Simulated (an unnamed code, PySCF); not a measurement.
# The cost of calculations on C4H4FNSi

C4H4FNSi (SMILES N#CC1=C[SiH2]C1F) has 11 atoms, and is taken here as neutral and with spin multiplicity 1. A run at the CCSD(T)/def2-SVP level (122 basis functions) finished in 18 s in the unnamed code, on 2 threads of an Intel Xeon at 2.7 GHz.

Neighbour distances include: Si–C 1.88 to 1.94 Å, C–F 1.38 Å, C–N 1.16 Å, C–C 1.36 to 1.53 Å. Single points, computed with the unnamed code. Each one ran with 2 threads of an Intel Xeon at 2.7 GHz.

| Method | Basis | Energy (hartree) | Correlation energy (hartree) | Wall time | Notes |
| --- | --- | --- | --- | --- | --- |
| MP2 | def2-TZVPP (284 functions) | −597.85553 | −1.16886 | 12 s | 11 frozen orbitals |
| CCSD(T) | def2-SVP (122 functions) | −597.24086 | −1.01966 | 18 s | 11 frozen orbitals |

No ratio is drawn from the two times, since the runs differ in settings.

Another geometry was used too. Neighbour distances include: Si–C 1.89 to 1.95 Å, C–F 1.38 Å, C–N 1.15 Å, C–C 1.35 to 1.52 Å. NMR calculation with field gradients, computed with PySCF 2.14.0 (with in-house routines). Settings: pcSseg-1 (146 functions); density fitting; PBE0. Result: mean C shielding 55.2 ppm, mean H shielding 25.96 ppm, HOMO–LUMO gap 6.37 eV.

Neighbour distances include: Si–C 1.89 to 1.95 Å, C–F 1.38 Å, C–N 1.15 Å, C–C 1.35 to 1.52 Å. Single point, computed with the unnamed code. Settings: def2-SVP (122 functions); no search from other starts. r²SCAN-D4 took 2.0 s on 2 threads of an Intel Xeon at 2.7 GHz. Result: energy −598.32186 hartree.

The CCSD(T)/def2-SVP run was launched with `dft run input.yaml --threads 2 --pin off --max-ram 4350MiB --events-out events.jsonl --progress --plain --runs-dir runs`.

Times are wall-clock times, each measured once on a shared host, where other jobs can slow it. The times of the unnamed code are those of a development build of December 2026. Unless noted, its times include a search for a lower state from other starts. Results belong to these settings; their convergence is not shown here.
